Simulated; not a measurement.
The cost of calculations on AgGaS2

The system is a crystal of composition AgGaS2. A run at the HSE06 level (4 atoms, 4×4×4 k mesh) took 14 s, on 4 threads of an Intel Xeon Platinum 8488C (Sapphire Rapids). Every run below took under a minute.

Cell: 4 atoms, space group R-3m, edges of 6.752 Å, angles of 30.7°, 17.74 Å³ per atom. Single points with forces, stress and fields on a grid, computed with an electronic-structure code. Settings: plane waves to 420 eV with PAW; no spin polarisation. Each one ran with 4 threads of an Intel Xeon Platinum 8488C (Sapphire Rapids).

Method  k mesh  Gap (eV)  Pressure (GPa)  Largest force (eV/Å)  Wall time
PBE     6×6×6   0.20      2.1             0.169                 1.2 s
HSE06   4×4×4   0.91      0.4             0.263                 14 s

No ratio is drawn from the two times, since the runs differ in settings.

The HSE06 run was launched with:
    dft run input.yaml --threads 4 --pin off --max-ram 3686MiB --backend cpu --events-out ev --progress --plain --runs-dir out

Each time is the wall time of a single run on a host shared with other jobs, which makes it rough. The program was a development build of December 2026, and later builds may differ in speed. Gaps are read on the k mesh, which can miss the band edges. Results belong to these settings; their convergence is not shown here.
